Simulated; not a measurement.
# What PBE and MP2 cost for Ti4Si

Ti4Si has 5 atoms, and is taken here as neutral and with spin multiplicity 5, which need not be its ground state. A run at the MP2/def2-TZVP level (217 basis functions) needed 60 s, on 4 threads of an Arm Neoverse V2, building on an earlier run. Every run below took under five minutes.

Neighbour distances: Ti–Ti 2.36 to 2.65 Å, Ti–Si 2.44 to 2.50 Å. Single points, run with an electronic-structure code. Settings: unrestricted; no search from other starts. Each one ran with 4 threads of an Arm Neoverse V2.
- BLYP-D4 (def2-TZVP, 217 functions; started from an earlier run): 14 s; energy −3687.36139 hartree
- PBE-D4 (def2-TZVP, 217 functions; started from an earlier run): 13 s; energy −3686.23847 hartree
- r²SCAN-D4 (def2-TZVP, 217 functions; started from an earlier run): 86 s; energy −3687.05523 hartree
- HF (STO-3G, 81 functions): 6.5 s; energy −3644.22908 hartree
- PBE0-D4 (def2-TZVP, 217 functions; started from an earlier run): 39 s; energy −3686.22160 hartree
- MP2 (def2-TZVP, 217 functions; 25 frozen orbitals; started from an earlier run): 60 s; energy −3683.61375 hartree, correlation energy −1.29647 hartree

No ratio to PBE-D4/def2-TZVP is drawn for r²SCAN-D4/def2-TZVP, PBE0-D4/def2-TZVP or MP2/def2-TZVP, because of a start from an earlier run. ⟨S²⟩ of the unrestricted determinant reaches 9.98, against 6.00 for a pure spin state.

The MP2/def2-TZVP run was launched with `dft run in.yaml --threads 4 --pin off --events-out ev --progress --plain --max-ram 4787MiB`.

Times are wall-clock times, each measured once on a shared host, where other jobs can slow it. The program was a development build of December 2026, and later builds may differ in speed. The results hold for the settings shown, and need not be converged.
